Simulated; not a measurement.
# How long does CCSD(T) take for SiAsH7O2?

SiAsH7O2 has 11 atoms, and is taken here as neutral and with spin multiplicity 1. A run at the CCSD(T)/def2-TZVPP level (250 basis functions) finished in 2.2 min, on 8 threads of an Arm Neoverse V1. Every run below took under five minutes.

Neighbour distances include: Si–As 2.36 Å, Si–O 1.66 Å, As–H 1.52 Å, Si–H 1.48 to 1.49 Å. No bond of normal length joins SiAsH5O and H2O, which come within 2.68 Å. The geometry need not be a minimum. Single points, computed with an electronic-structure code. Each run used 8 threads of an Arm Neoverse V1.

| Method | Basis | Energy (hartree) | Correlation energy (hartree) | HOMO–LUMO gap (eV) | Wall time | Notes |
| --- | --- | --- | --- | --- | --- | --- |
| BLYP-D4 | def2-TZVPP (250 functions) | −2680.17748 | – | – | 2.7 s |  |
| PBE-D4 | def2-TZVPP (250 functions) | −2679.50380 | – | – | 2.7 s |  |
| B97M-V | def2-TZVPP (250 functions) | −2679.61892 | – | – | 8.0 s |  |
| r²SCAN-D4 | def2-TZVPP (250 functions) | −2680.04435 | – | – | 4.4 s |  |
| HF | STO-3G (44 functions) | −2646.62106 | – | – | 0.45 s |  |
| B3LYP-D4 | def2-TZVPP (250 functions) | −2680.23833 | – | – | 3.6 s |  |
| PBE0-D4 | def2-TZVPP (250 functions) | −2679.60075 | – | 7.22 | 4.3 s |  |
| ωB97M-V | def2-TZVPP (250 functions) | −2679.94394 | – | – | 7.5 s |  |
| PBE-QIDH | def2-TZVPP (250 functions) | −2679.17089 | – | – | 6.0 s | 16 frozen orbitals |
| MP2 | def2-QZVPP (483 functions) | −2678.36959 | −1.24352 | – | 25 s | 16 frozen orbitals |
| RPA@PBE | def2-TZVPP (250 functions) | −2678.46128 | −1.45968 | – | 6.0 s | 16 frozen orbitals |
| CCSD(T) | def2-TZVPP (250 functions) | −2678.03986 | −0.97596 | – | 2.2 min | 16 frozen orbitals |

On like hardware and at like settings, PBE-QIDH/def2-TZVPP took about 0.75 times as long as B97M-V/def2-TZVPP, RPA@PBE/def2-TZVPP about 0.75 times and CCSD(T)/def2-TZVPP about 17 times. A ratio under one can come from fewer iterations or a quieter host. No ratio to B97M-V/def2-TZVPP is drawn for MP2/def2-QZVPP, since the runs differ in settings.

The CCSD(T)/def2-TZVPP run was launched with `dft run in.yaml --threads 8 --pin off --events-out ev --progress --plain --max-ram 19148MiB`.

Each time is the wall time of a single run on a host shared with other jobs, which makes it rough. The program was a development build of December 2026, and later builds may differ in speed. Unless noted, its times include a search for a lower state from other starts. Results belong to these settings; their convergence is not shown here.
